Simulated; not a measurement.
# Timings for CH3FMoOS: PBE0 and B2GP-PLYP

CH3FMoOS has 8 atoms, and is taken here with a charge of +1 and with spin multiplicity 2. A run at the B2GP-PLYP/def2-mTZVPP level (142 basis functions) finished in 44 s, on 4 threads of an Arm Neoverse V2. Every run below took under a minute.

Neighbour distances include: Mo–S 2.11 Å, Mo–F 1.84 Å, Mo–O 1.66 Å, Mo–C 2.08 Å. Single point, run with an electronic-structure code. Settings: def2-TZVPD (230 functions); unrestricted; core potential. PBE0 took 7.5 s on 2 threads of an AMD EPYC 9R45 (Zen 5). Result: energy −680.88402 hartree.

Another geometry was used too. Neighbour distances include: Mo–S 2.10 Å, Mo–F 1.84 Å, Mo–O 1.66 Å, Mo–C 2.09 Å. Single point with forces, computed with an electronic-structure code. Settings: def2-mTZVPP (142 functions); unrestricted; core potential. B2GP-PLYP (8 frozen orbitals) took 44 s on 4 threads of an Arm Neoverse V2. Result: energy −680.65503 hartree.

⟨S²⟩ of the unrestricted determinant reaches 0.91, against 0.75 for a pure spin state.

The B2GP-PLYP/def2-mTZVPP run was launched with `dft run in.yaml --threads 4 --pin off --events-out ev --progress --plain --max-ram 10444MiB`.

Times are wall-clock times, each measured once on a host shared with other jobs, which makes it rough. The program was a development build of December 2026, and later builds may differ in speed. Unless noted, its times include a search for a lower state from other starts. The results hold for the settings shown, and need not be converged.
